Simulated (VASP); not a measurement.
# MoBPS2 at 3 levels of theory: results, times and hardware

The system is an interface cell of composition MoBPS2. A run at the HSE06 level (5 atoms, 6×6×1 k mesh) needed 28 min in VASP, with 1 MPI rank on an Intel Xeon.

Cell: 5 atoms, edges of 3.187, 3.187 and 21.320 Å, angles of 90°, 90° and 120°. Single points with forces and stress, computed with VASP 6.6.1. Settings: no spin polarisation.

| Method | Basis | k mesh | Gap (eV) | Largest force (eV/Å) | Wall time | Hardware | Notes |
| --- | --- | --- | --- | --- | --- | --- | --- |
| PBEsol | PAW (B, Mo_sv, P, S), 420 eV | 12×12×1 | 0.86 | 0.161 | 2.3 min | 1 MPI rank, AMD EPYC 7R13 (Zen 3) | also fields on a grid |
| r²SCAN+rVV10 | PAW (B, Mo_sv, P, S), 460 eV | 12×12×1 | 1.06 | 0.009 | 6.4 min | 1 MPI rank, Intel Xeon Platinum 8375C (Ice Lake) |  |
| HSE06 | PAW (B, Mo_sv, P, S), 420 eV | 6×6×1 | 1.32 | 0.409 | 28 min | 1 MPI rank, Intel Xeon |  |

No ratio to PBEsol is drawn for r²SCAN+rVV10 or HSE06, since the runs differ in hardware and settings. The times of r²SCAN+rVV10 and HSE06 include a first step with PBE, which took 74 s and 43 s.

Each step of the HSE06 run was launched with `mpirun -np 1 vasp_std > vasp.out`.

Times are wall-clock times, each measured once on a host shared with other jobs, which makes it rough. Gaps lie between the cell's highest filled and lowest empty level on the k mesh. The results hold for the settings shown, and need not be converged.
